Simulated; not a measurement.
# Timings for Tl3Bi: PBE, r²SCAN and more

The system is a crystal of composition Tl3Bi. A relaxation of cell and atoms at the r²SCAN level (8 atoms, 6×6×8 k mesh) finished in 8.0 min, on 1 thread of an Arm Neoverse V1.

Starting cell: 8 atoms, space group P6_3/mmc, edges of 7.471, 7.471 and 5.291 Å, angles of 90°, 90° and 120°, 31.97 Å³ per atom. Relaxations of cell and atoms, computed with an electronic-structure code. Settings: a 6×6×8 k mesh; no spin polarisation.
- PBE (plane waves to 420 eV with PAW): 4.1 min on 1 thread of an Intel Xeon Platinum 8259CL (Cascade Lake); relaxed volume 32.34 Å³/atom, no gap
- PBEsol (plane waves to 420 eV with PAW; also fields on a grid): 75 s on 4 threads of an Arm Neoverse V2; relaxed volume 29.50 Å³/atom, no gap
- r²SCAN (plane waves to 500 eV with PAW): 8.0 min on 1 thread of an Arm Neoverse V1; relaxed volume 31.69 Å³/atom, no gap

No ratio to PBE is drawn for r²SCAN, since the runs differ in hardware and settings.

The r²SCAN run was launched with `dft run input.yaml --threads 1 --pin off --max-ram 2560MiB --backend cpu --events-out ev --progress --plain --runs-dir out`.

Each time is the wall time of a single run on a host shared with other jobs, which makes it rough. The program was a development build of December 2026, and later builds may differ in speed. Results belong to these settings; their convergence is not shown here.
